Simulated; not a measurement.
# What PBE and PBE0 cost for Li3Cl2

Li3Cl2 has 5 atoms, and is taken here with a charge of +1 and with spin multiplicity 3, which need not be its ground state. A run at the PBE0-D4/def2-TZVP level (116 basis functions) needed 1.9 s, on 4 threads of an Arm Neoverse V1.

Neighbour distances: Li–Cl 2.17 to 2.18 Å, Li–Li 3.05 to 3.19 Å. Single points, run with an electronic-structure code. Settings: def2-TZVP (116 functions); unrestricted; no search from other starts. Each run used 4 threads of an Arm Neoverse V1.
- PBE-D4 (started from an earlier run): 1.3 s; energy −942.39360 hartree
- r²SCAN-D4 (started from an earlier run): 3.2 s; energy −942.75883 hartree
- PBE0-D4: 1.9 s; energy −942.46670 hartree

No ratio to PBE-D4 is drawn for r²SCAN-D4 or PBE0-D4, because of different settings or a start from an earlier run.

The PBE0-D4 run was launched with `dft run in.yaml --threads 4 --pin off --events-out ev --progress --plain --max-ram 3916MiB`.

Each time is the wall time of a single run on a shared host, where other jobs can slow it. The program was a development build of December 2026, and later builds may differ in speed. Results belong to these settings; their convergence is not shown here.
